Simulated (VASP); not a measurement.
How long does HSE06 take for WIn6O12?

The system is a crystal of composition WIn6O12. A run at the HSE06 level (19 atoms, 2×2×2 k mesh) needed 14 min in VASP, on one NVIDIA H100 GPU and 1 MPI rank on an AMD EPYC 7R13 (Zen 3).

Cell: 19 atoms, space group R-3, edges of 6.253 Å, angles of 99.1°, 12.32 Å³ per atom. Single points with forces and stress, computed with VASP 6.6.1. Settings: plane waves to 520 eV with PAW (In_d, O, W_sv); no spin polarisation.

Method  k mesh  Gap (eV)  Pressure (GPa)  Largest force (eV/Å)  Wall time  Hardware                                             Notes
r²SCAN  4×4×4   2.72      1.4             0.174                 20 min     1 MPI rank, Intel Xeon 6975P-C (Granite Rapids)      also fields on a grid
HSE06   2×2×2   3.69      −0.6            0.166                 14 min     1 × NVIDIA H100 + 1 MPI rank, AMD EPYC 7R13 (Zen 3)  PRECFOCK = Fast
PBE0    2×2×2   4.46      −0.8            0.154                 8.7 min    1 × NVIDIA H100 + 1 MPI rank, AMD EPYC 7R13 (Zen 3)  PRECFOCK = Fast; also fields on a grid

No ratio to r²SCAN is drawn for HSE06 or PBE0, since the runs differ in hardware and settings. The times of r²SCAN, HSE06 and PBE0 include a first step with PBE, which took 5.2 min, 64 s and 46 s.

Starting cell: 19 atoms, space group R-3, edges of 6.228 Å, angles of 99°, 12.19 Å³ per atom. Relaxation of cell and atoms, computed with VASP 6.6.1. Settings: plane waves to 600 eV with PAW (In_d, O, W_sv); a 4×4×4 k mesh; no spin polarisation. r²SCAN took 44 min on one NVIDIA H100 GPU and 1 MPI rank on an AMD EPYC 7R13 (Zen 3). Result: relaxed volume 12.38 Å³/atom, gap 2.68 eV.

The time of r²SCAN includes a first step with PBE, which took 2.8 min.

Each step of the HSE06 run was launched with:
    mpirun -np 1 vasp_std > vasp.out

Times are wall-clock times, each measured once on a shared host, where other jobs can slow it. Other jobs may have used the GPU too. Gaps are read on the k mesh, which can miss the band edges. The results hold for the settings shown, and need not be converged.
